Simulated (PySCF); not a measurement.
# The cost of calculations on CH8GeOSSi

CH8GeOSSi (SMILES C[S][GeH2][O][SiH3]) has 13 atoms, and is taken here as neutral and with spin multiplicity 1. An NMR calculation at the PBE0/pcSseg-1 level (163 basis functions) finished in 20 s in PySCF, on 1 thread of an Arm Neoverse V1.

Neighbour distances include: Ge–S 2.20 Å, Ge–O 1.74 Å, C–S 1.83 Å, Si–O 1.63 Å. NMR calculations, run with PySCF 2.14.0 (with in-house routines). Settings: density fitting.
- BP86 (ANO-RCC-VDZP, 131 functions): 2.6 min on 1 thread of an Intel Xeon at 2.5 GHz; mean C shielding 172.1 ppm, mean H shielding 27.36 ppm, HOMO–LUMO gap 4.93 eV
- PBE0 (pcSseg-1, 163 functions; also field gradients): 20 s on 1 thread of an Arm Neoverse V1; mean C shielding 173.0 ppm, mean H shielding 27.51 ppm, HOMO–LUMO gap 7.11 eV
- WP04 (6-311G**, 180 functions; also field gradients): 23 s on 1 thread of an Arm Neoverse V1; mean C shielding 162.8 ppm, mean H shielding 28.51 ppm, HOMO–LUMO gap 6.32 eV

No ratio to BP86/ANO-RCC-VDZP is drawn for PBE0/pcSseg-1 or WP04/6-311G**, since the runs differ in hardware and settings.

Times are wall-clock times, each measured once on a shared host, where other jobs can slow it. Results belong to these settings; their convergence is not shown here.
